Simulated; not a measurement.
# Timings for HBrF: PBE, MP2 and more

HBrF (SMILES F.[Br]) has 3 atoms, and is taken here as neutral and with spin multiplicity 2. A geometry optimisation at the MP2/def2-TZVPP level (93 basis functions) took 28 s, on 1 thread of an AMD EPYC 9R45 (Zen 5). Every run below took under five minutes.

Neighbour distances at the start: F–H 0.92 Å. No bond of normal length joins HF and Br, which come within 2.93 Å. Geometry optimisations, computed with an electronic-structure code. Settings: unrestricted.

| Method | Basis | Energy (hartree) | Correlation energy (hartree) | Dipole (D) | Wall time | Hardware | Notes |
| --- | --- | --- | --- | --- | --- | --- | --- |
| PBE-D4 | def2-TZVPP (93 functions) | −2674.11958 | – | 1.75 | 32 s | 2 threads, Arm Neoverse N1 |  |
| r²SCAN-D4 | def2-TZVPP (93 functions) | −2674.54369 | – | 1.85 | 1.9 min | 2 threads, Arm Neoverse N1 |  |
| B3LYP-D4 | def2-TZVPP (93 functions) | −2674.63715 | – | 1.89 | 33 s | 2 threads, Arm Neoverse N1 |  |
| B2PLYP | def2-TZVPP (93 functions) | −2674.16871 | – | – | 1.7 min | 2 threads, Arm Neoverse N1 | 10 frozen orbitals |
| MP2 | def2-TZVPP (93 functions) | −2672.98131 | −0.51705 | – | 28 s | 1 thread, AMD EPYC 9R45 (Zen 5) | 10 frozen orbitals |
| CCSD(T) | cc-pV(T+d)Z | −2673.00212 | −0.49795 | – | 3.8 min | 4 threads, AMD EPYC 9R45 (Zen 5) | 10 frozen orbitals |

No ratio to PBE-D4/def2-TZVPP is drawn for the higher levels, because of different hardware or settings or possibly different numbers of steps.

The MP2/def2-TZVPP run was launched with `dft run input.yaml --threads 1 --pin off --max-ram 2560MiB --backend cpu --events-out ev --progress --plain --runs-dir out`.

Times are wall-clock times, each measured once on a shared host, where other jobs can slow it. The program was a development build of December 2026, and later builds may differ in speed. Unless noted, its times include a search for a lower state from other starts. The results hold for the settings shown, and need not be converged.
